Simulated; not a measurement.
# Timings for C5H5BrN2: HF and r²SCAN

C5H5BrN2 (SMILES Cc1cnncc1Br) has 13 atoms, and is taken here as neutral and with spin multiplicity 1. A run at the r²SCAN-D4/def2-SVP level (155 basis functions) finished in 3.3 s, on 4 threads of an Arm Neoverse V1. Every run below took under ten seconds.

Neighbour distances include: C–Br 1.91 Å, N–N 1.30 Å, C–N 1.31 to 1.32 Å, C–C 1.39 to 1.49 Å. Single points, run with an electronic-structure code. Each one ran with 4 threads of an Arm Neoverse V1.

| Method | Basis | Energy (hartree) | Wall time | Notes |
| --- | --- | --- | --- | --- |
| r²SCAN-D4 | def2-SVP (155 functions) | −2876.44667 | 3.3 s | no search from other starts |
| HF | STO-3G (58 functions) | −2842.03207 | 0.32 s |  |

No cost ratio is given, since the runs differ in settings.

The r²SCAN-D4/def2-SVP run was launched with `dft run input.yaml --threads 4 --pin off --max-ram 7830MiB --events-out events.jsonl --progress --plain --runs-dir runs`.

Each time is the wall time of a single run on a host shared with other jobs, which makes it rough. The program was a development build of December 2026, and later builds may differ in speed. Unless noted, its times include a search for a lower state from other starts. Results belong to these settings; their convergence is not shown here.
